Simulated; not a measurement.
# Timings for C3H6Si: revPBE and PBE0

C3H6Si has 10 atoms, and is taken here with a charge of +1 and with spin multiplicity 2. A run at the PBE0/def2-TZVPD level (208 basis functions) took 2.2 min, on 2 threads of an Intel Xeon at 2.7 GHz. Every run below took under five minutes.

Neighbour distances: Si–C 1.83 Å, C–C 1.23 to 1.45 Å, Si–H 1.50 Å, C–H 1.11 Å. Single point, run with an electronic-structure code. Settings: def2-TZVPD (208 functions); unrestricted. PBE0 took 2.2 min on 2 threads of an Intel Xeon at 2.7 GHz. Result: energy −406.78114 hartree.

Another geometry was used too. Neighbour distances: Si–C 1.81 Å, C–C 1.21 to 1.45 Å, Si–H 1.48 Å, C–H 1.09 Å. Single point, run with an electronic-structure code. Settings: def2-mTZVP (97 functions); unrestricted. revPBE-D4 took 26 s on 2 threads of an Arm Neoverse V1. Result: energy −406.96438 hartree.

The PBE0/def2-TZVPD run was launched with `dft run input.yaml --threads 2 --pin off --max-ram 4350MiB --events-out events.jsonl --progress --plain --runs-dir runs`.

Each time is the wall time of a single run on a host shared with other jobs, which makes it rough. The program was a development build of December 2026, and later builds may differ in speed. Unless noted, its times include a search for a lower state from other starts. Results belong to these settings; their convergence is not shown here.
